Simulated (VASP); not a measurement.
# How long does r²SCAN take for ReCu?

The system is a crystal of composition ReCu. A run at the r²SCAN level (4 atoms, 6×6×6 k mesh) finished in 2.4 min in VASP, with 1 MPI rank on an Intel Xeon.

Starting cell: 4 atoms, space group P4/mmm, edges of 3.755 Å, angles of 90°, 13.24 Å³ per atom. Relaxation of cell and atoms, run with VASP 6.6.1. Settings: plane waves to 600 eV with PAW (Cu, Re); a 5×5×5 k mesh; no spin polarisation. LDA took 2.4 min with 1 MPI rank on an Intel Xeon Platinum 8488C (Sapphire Rapids). Result: relaxed volume 12.85 Å³/atom, no gap.

Another cell: 4 atoms, space group P4/mmm, edges of 3.738 Å, angles of 90°, 13.06 Å³ per atom. Single point with forces and stress, computed with VASP 6.6.1. Settings: plane waves to 660 eV with PAW (Cu, Re); a 6×6×6 k mesh; no spin polarisation. r²SCAN took 2.4 min with 1 MPI rank on an Intel Xeon. Result: no gap, pressure 0.3 GPa.

The time of r²SCAN includes a first step with PBE, which took 50 s.

Each step of the r²SCAN run was launched with `mpirun -np 1 vasp_std > vasp.out`.

Times are wall-clock times, each measured once on a host shared with other jobs, which makes it rough. The results hold for the settings shown, and need not be converged.
